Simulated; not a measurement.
# Timings for Ag3H4: PBE, PBE0 and more

Ag3H4 has 7 atoms, and is taken here with a charge of +1 and with spin multiplicity 3, which need not be its ground state. A run at the PBE0-D4/def2-TZVP level (144 basis functions) needed 7.0 s, on 4 threads of an Arm Neoverse N1. Every run below took under a minute.

Neighbour distances: Ag–Ag 2.69 to 2.86 Å, Ag–H 1.75 to 2.16 Å, H–H 0.77 Å. Single points, computed with an electronic-structure code. Settings: def2-TZVP (144 functions); unrestricted; no search from other starts; core potential. Each run used 4 threads of an Arm Neoverse N1.

| Method | Energy (hartree) | Wall time | Notes |
| --- | --- | --- | --- |
| PBE-D4 | −443.08584 | 5.0 s | started from an earlier run |
| r²SCAN-D4 | −443.20087 | 12 s | started from an earlier run |
| PBE0-D4 | −443.02012 | 7.0 s |  |

No ratio to PBE-D4 is drawn for r²SCAN-D4 or PBE0-D4, because of different settings or a start from an earlier run.

The PBE0-D4 run was launched with `dft run in.yaml --threads 4 --pin off --events-out ev --progress --plain --max-ram 3916MiB`.

Times are wall-clock times, each measured once on a host shared with other jobs, which makes it rough. The times of the program are those of a development build of December 2026. The results hold for the settings shown, and need not be converged.
